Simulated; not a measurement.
# How long does CCSD(T) take for CH6Cl2OSi?

CH6Cl2OSi has 11 atoms, and is taken here as neutral and with spin multiplicity 1. A run at the CCSD(T)/def2-TZVPP level (272 basis functions) took 34 s, on 8 threads of an Intel Xeon 6975P-C (Granite Rapids). Every run below took under a minute.

Neighbour distances include: Si–Cl 2.03 to 2.04 Å, Si–O 1.62 Å, C–O 1.42 Å, Si–H 1.47 Å. No bond of normal length joins CH4Cl2OSi and H2, which come within 2.60 Å. The geometry need not be a minimum. Single points, run with an electronic-structure code. Each one ran with 8 threads of an Intel Xeon 6975P-C (Granite Rapids).

| Method | Basis | Energy (hartree) | Correlation energy (hartree) | HOMO–LUMO gap (eV) | Wall time | Notes |
| --- | --- | --- | --- | --- | --- | --- |
| LDA | def2-TZVPP (272 functions) | −1321.94927 | – | – | 0.95 s |  |
| PBE-D4 | def2-TZVPP (272 functions) | −1326.37086 | – | – | 0.95 s |  |
| B97M-V | def2-TZVPP (272 functions) | −1326.70089 | – | – | 3.3 s |  |
| r²SCAN-D4 | def2-TZVPP (272 functions) | −1326.88805 | – | – | 1.6 s |  |
| HF | STO-3G (43 functions) | −1309.58567 | – | – | 0.15 s |  |
| B3LYP-D4 | def2-TZVPP (272 functions) | −1327.10660 | – | – | 1.4 s |  |
| PBE0-D4 | def2-TZVPP (272 functions) | −1326.48314 | – | 9.47 | 1.4 s |  |
| ωB97M-V | def2-TZVPP (272 functions) | −1326.91598 | – | – | 3.2 s |  |
| B2PLYP | def2-TZVPP (272 functions) | −1326.56672 | – | – | 2.3 s | 17 frozen orbitals |
| MP2 | def2-QZVPP (504 functions) | −1325.42148 | −1.01748 | – | 9.5 s | 17 frozen orbitals |
| RPA@PBE | def2-TZVPP (272 functions) | −1325.85435 | −1.55537 | – | 2.4 s | 17 frozen orbitals |
| CCSD(T) | def2-TZVPP (272 functions) | −1325.39720 | −1.03423 | – | 34 s | 17 frozen orbitals |

At the same numerical settings on the same kind of machine, B2PLYP/def2-TZVPP took about 0.70 times as long as B97M-V/def2-TZVPP, RPA@PBE/def2-TZVPP about 0.71 times and CCSD(T)/def2-TZVPP about 10 times. A ratio under one can come from fewer iterations or a quieter host. No ratio to B97M-V/def2-TZVPP is drawn for MP2/def2-QZVPP, since the runs differ in settings.

The CCSD(T)/def2-TZVPP run was launched with `dft run in.yaml --threads 8 --pin off --events-out ev --progress --plain --max-ram 19148MiB`.

Times are wall-clock times, each measured once on a shared host, where other jobs can slow it. The times of the program are those of a development build of December 2026. Unless noted, its times include a search for a lower state from other starts. The results hold for the settings shown, and need not be converged.
